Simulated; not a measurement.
The cost of calculations on CrP3H9Br3

CrP3H9Br3 has 16 atoms, and is taken here with a charge of +1 and with spin multiplicity 3, which need not be its ground state. A run at the PBE0-D4/def2-TZVP level (354 basis functions) finished in 75 s, on 4 threads of an Intel Xeon Platinum 8259CL (Cascade Lake). Every run below took under five minutes.

Neighbour distances: Cr–Br 2.44 Å, Cr–P 2.43 Å, P–H 1.41 to 1.42 Å. Single points, computed with an electronic-structure code. Settings: def2-TZVP (354 functions); unrestricted; no search from other starts. Each one ran with 4 threads of an Intel Xeon Platinum 8259CL (Cascade Lake).

Method     Energy (hartree)  Wall time  Notes
PBE-D4     −9794.50238       23 s       started from an earlier run
r²SCAN-D4  −9796.20782       44 s       started from an earlier run
PBE0-D4    −9794.84040       75 s

No ratio to PBE-D4 is drawn for r²SCAN-D4 or PBE0-D4, because of different settings or a start from an earlier run. ⟨S²⟩ of the unrestricted determinant reaches 2.52, against 2.00 for a pure spin state.

The PBE0-D4 run was launched with:
    dft run in.yaml --threads 4 --pin off --events-out ev --progress --plain --max-ram 9574MiB

Times are wall-clock times, each measured once on a shared host, where other jobs can slow it. The program was a development build of December 2026, and later builds may differ in speed. The results hold for the settings shown, and need not be converged.
